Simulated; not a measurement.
# Ga3Al5N8 at 2 levels of theory: results, times and hardware

The system is a periodic cell of composition Ga3Al5N8. A run at the HSE06 level (128 atoms, 1×1×1 k mesh) finished in 34 s, on one NVIDIA GB200 GPU and 8 threads of an Arm Neoverse V2.

Cell: 128 atoms, space group P1, edges of 12.509 Å, angles of 60°, 10.81 Å³ per atom. Single point with forces, populations and analysis of states, computed with an electronic-structure code. Settings: plane waves to 420 eV with PAW; a 1×1×1 k mesh; no spin polarisation. HSE06 took 34 s on one NVIDIA GB200 GPU and 8 threads of an Arm Neoverse V2. Result: gap 4.42 eV, largest force 0.103 eV/Å.

Starting cell: 128 atoms, space group P1, edges of 12.511 Å, angles of 60°, 10.82 Å³ per atom. Relaxation of the atoms and part of the cell, computed with an electronic-structure code. Further output: populations. Settings: plane waves to 420 eV with PAW; a 1×1×1 shifted k mesh; no spin polarisation. PBEsol took 5.2 s on one NVIDIA GB200 GPU and 8 threads of an Arm Neoverse V2. Result: relaxed volume 10.81 Å³/atom, gap 4.00 eV.

The HSE06 run was launched with `dft run in.yaml --threads 8 --pin off --max-ram 118750MiB --runs-dir r --events-out ev --progress --plain --backend cuda --devices 0, --max-vram 170GiB`.

Each time is the wall time of a single run on a shared host, where other jobs can slow it. Other jobs may have used the GPU too. The times of the program are those of a development build of December 2026. Gaps are read on the k mesh, which can miss the band edges. Results belong to these settings; their convergence is not shown here.
